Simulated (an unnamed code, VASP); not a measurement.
# RbK2Cl3: results and run times by method

The system is a crystal of composition RbK2Cl3. A relaxation of cell and atoms at the r²SCAN+rVV10 level (6 atoms, 6×6×6 k mesh) finished in 2.1 min in the unnamed code, on 2 threads of an Intel Xeon Platinum 8488C (Sapphire Rapids).

Starting cell: 6 atoms, space group Imm2, edges of 8.648 Å, angles of 146.4°, 60° and 131.8°, 43.99 Å³ per atom. Relaxation of cell and atoms, computed with the unnamed code. Settings: plane waves to 500 eV with PAW; a 6×6×6 k mesh; no spin polarisation. r²SCAN+rVV10 took 2.1 min on 2 threads of an Intel Xeon Platinum 8488C (Sapphire Rapids). Result: relaxed volume 44.16 Å³/atom, gap 5.09 eV.

The cell is the same as at the start above. Single point with forces and stress, computed with VASP 6.6.1. Settings: plane waves to 500 eV with PAW (Cl, K_sv, Rb_sv); a 6×6×6 k mesh; no spin polarisation; PBEsol. Result: gap 4.70 eV, pressure 0.0 GPa.

The r²SCAN+rVV10 run was launched with `dft run input.yaml --threads 2 --pin off --max-ram 2211MiB --backend cpu --events-out ev --progress --plain --runs-dir out`.

Each time is the wall time of a single run on a host shared with other jobs, which makes it rough. The unnamed code was a development build of December 2026, and later builds may differ in speed. Gaps are read on the k mesh, which can miss the band edges. Results belong to these settings; their convergence is not shown here.
